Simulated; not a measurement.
C4H9O at 7 levels of theory: results, times and hardware

C4H9O has 14 atoms, and is taken here with a charge of −1 and with spin multiplicity 1. A run at the PBE0-D4/def2-SVPD level (175 basis functions) took 0.54 s, on 8 threads of an Intel Xeon 6975P-C (Granite Rapids).

Neighbour distances: C–O 1.33 Å, C–C 1.52 to 1.55 Å, C–H 1.09 to 1.14 Å. Single points, run with an electronic-structure code. Each run used 8 threads of an Intel Xeon 6975P-C (Granite Rapids).

Method     Basis                      Energy (hartree)  Wall time  Notes
LDA        def2-TZVPPD                −231.11426        0.77 s
PBE-D4     def2-TZVPPD                −232.85684        1.1 s
r²SCAN-D4  def2-TZVPPD                −233.01109        1.6 s
B3LYP-D4   def2-TZVPPD                −233.17593        1.3 s
PBE0-D4    def2-SVPD (175 functions)  −232.63221        0.54 s
ωB97M-V    def2-TZVPPD                −233.02862        3.3 s
B2PLYP     def2-TZVPPD                −232.94448        3.2 s      5 frozen orbitals

With matching settings and hardware, r²SCAN-D4/def2-TZVPPD took about 1.5 times as long as PBE-D4/def2-TZVPPD, ωB97M-V/def2-TZVPPD about 2.9 times and B2PLYP/def2-TZVPPD about 2.9 times. No ratio to PBE-D4/def2-TZVPPD is drawn for PBE0-D4/def2-SVPD, since the runs differ in settings.

The PBE0-D4/def2-SVPD run was launched with:
    dft run input.yaml --threads 8 --pin off --max-ram 22528MiB --backend cpu --events-out ev --progress --plain --runs-dir out

Times are wall-clock times, each measured once on a host shared with other jobs, which makes it rough. The program was a development build of December 2026, and later builds may differ in speed. Unless noted, its times include a search for a lower state from other starts. The results hold for the settings shown, and need not be converged.
